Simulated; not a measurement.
# What PBE and CCSD(T) cost for CH4NTe

CH4NTe has 7 atoms, and is taken here with a charge of +1 and with spin multiplicity 1. A run at the CCSD(T)/def2-TZVPP level (168 basis functions) finished in 53 s, on 2 threads of an Arm Neoverse V1.

Neighbour distances: C–Te 2.21 Å, C–N 1.28 Å, Te–H 1.66 to 1.67 Å, N–H 1.02 Å. Single points, run with an electronic-structure code. Settings: def2-TZVPP (168 functions); core potential. Each one ran with 2 threads of an Arm Neoverse V1.
- PBE-D4: 1.6 s; energy −362.83700 hartree
- r²SCAN-D4: 3.3 s; energy −363.00364 hartree
- B3LYP-D4: 2.4 s; energy −363.05419 hartree
- PBE0-D4: 2.3 s; energy −362.85330 hartree, HOMO–LUMO gap 5.25 eV
- ωB97M-V: 8.0 s; energy −362.87799 hartree
- CCSD(T) (6 frozen orbitals): 53 s; energy −362.18135 hartree, correlation energy −0.85127 hartree

With matching settings and hardware, r²SCAN-D4 took about 2.1 times as long as PBE-D4, ωB97M-V about 5.2 times and CCSD(T) about 34 times.

The CCSD(T) run was launched with `dft run in.yaml --threads 2 --pin off --events-out ev --progress --plain --max-ram 4352MiB`.

Each time is the wall time of a single run on a shared host, where other jobs can slow it. The program was a development build of December 2026, and later builds may differ in speed. Unless noted, its times include a search for a lower state from other starts. The results hold for the settings shown, and need not be converged.
